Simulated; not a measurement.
# How long does r²SCAN take for C2H3ClFIn?

C2H3ClFIn has 8 atoms, and is taken here as neutral and with spin multiplicity 1. A run at the r²SCAN-D4/def2-SVP level (101 basis functions) took 1.1 s, on 2 threads of an Intel Xeon 6975P-C (Granite Rapids).

Neighbour distances include: In–Cl 2.69 Å, In–C 2.40 Å, C–Cl 1.84 Å, C–F 1.47 Å. Single points, computed with an electronic-structure code. Each one ran with 2 threads of an Intel Xeon 6975P-C (Granite Rapids).

| Method | Basis | Energy (hartree) | HOMO–LUMO gap (eV) | Wall time | Notes |
| --- | --- | --- | --- | --- | --- |
| r²SCAN-D4 | def2-SVP (101 functions) | −827.84810 | 3.41 | 1.1 s | no search from other starts; core potential |
| HF | STO-3G (54 functions) | −6312.00205 | – | 0.36 s |  |

No ratio is drawn from the two times, since the runs differ in settings.

The r²SCAN-D4/def2-SVP run was launched with `dft run input.yaml --threads 2 --pin off --max-ram 4350MiB --events-out events.jsonl --progress --plain --runs-dir runs`.

Each time is the wall time of a single run on a shared host, where other jobs can slow it. The times of the program are those of a development build of December 2026. Unless noted, its times include a search for a lower state from other starts. Results belong to these settings; their convergence is not shown here.
